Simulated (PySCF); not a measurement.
How long does PBE0 take for C4H7GeNO2?

C4H7GeNO2 (SMILES COc1onc[c]1[GeH3]) has 15 atoms, and is taken here as neutral and with spin multiplicity 1. A run at the PBE0/def2-SVP level (165 basis functions) took 11 s in PySCF, on 1 thread of an Arm Neoverse V1. Every run below took under a minute.

Neighbour distances include: Ge–C 1.92 Å, N–O 1.37 Å, C–O 1.33 to 1.42 Å, C–N 1.30 Å. NMR calculation, computed with PySCF 2.14.0 (with in-house routines). Settings: pcSseg-1 (195 functions); density fitting; continuum solvent, methanol. mPW1PW91 took 32 s on 1 thread of an Arm Neoverse V1. Result: mean C shielding 63.4 ppm, mean H shielding 26.96 ppm, HOMO–LUMO gap 6.80 eV.

The geometry is the same as above. Single point, computed with PySCF 2.14.0 (with in-house routines). Settings: def2-SVP (165 functions); density fitting; continuum solvent, methanol. PBE0 took 11 s on 1 thread of an Arm Neoverse V1. Result: energy −2437.57645 hartree, HOMO–LUMO gap 6.84 eV, dipole 2.73 D.

Times are wall-clock times, each measured once on a host shared with other jobs, which makes it rough. The results hold for the settings shown, and need not be converged.
